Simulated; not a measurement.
Timings for CH7BSSi2: PBE, CCSD(T) and more

CH7BSSi2 has 12 atoms, and is taken here as neutral and with spin multiplicity 1. A run at the CCSD(T)/def2-TZVPP level (286 basis functions) took 2.4 min, on 4 threads of an Arm Neoverse V2.

Neighbour distances include: Si–Si 2.34 Å, C–S 1.63 Å, B–S 2.18 Å, B–Si 2.02 Å. Single points, computed with an electronic-structure code. Hardware for each run: 4 threads of an Arm Neoverse V2.

Method     Basis                       Energy (hartree)  Correlation energy (hartree)  HOMO–LUMO gap (eV)  Dipole (D)  Wall time  Notes
PBE-D4     def2-TZVPP (286 functions)  −1043.78288       –                             2.48                1.90        2.8 s      also forces
r²SCAN-D4  def2-TZVPP (286 functions)  −1044.22275       –                             2.80                1.94        5.5 s      also forces
PBE0-D4    def2-TZVPP (286 functions)  −1043.88052       –                             4.40                –           3.5 s
ωB97M-V    def2-TZVPP (286 functions)  −1044.22800       –                             8.50                2.20        14 s       also forces
ωB97X-V    def2-TZVPP (286 functions)  −1044.16929       –                             8.77                –           8.5 s
B2PLYP     def2-TZVPP (286 functions)  −1043.90297       –                             –                   –           6.5 s      17 frozen orbitals
MP2        def2-QZVPP (534 functions)  −1042.78612       −0.73889                      –                   –           25 s       17 frozen orbitals
CCSD(T)    def2-TZVPP (286 functions)  −1042.81195       −0.79630                      –                   –           2.4 min    17 frozen orbitals

On like hardware and at like settings, r²SCAN-D4/def2-TZVPP took about 2.0 times as long as PBE-D4/def2-TZVPP, and ωB97M-V/def2-TZVPP about 4.9 times. No ratio to PBE-D4/def2-TZVPP is drawn for the other higher levels, since the runs differ in settings.

The CCSD(T)/def2-TZVPP run was launched with:
    dft run in.yaml --threads 4 --pin off --events-out ev --progress --plain --max-ram 10444MiB

Each time is the wall time of a single run on a host shared with other jobs, which makes it rough. The times of the program are those of a development build of December 2026. Unless noted, its times include a search for a lower state from other starts. The results hold for the settings shown, and need not be converged.
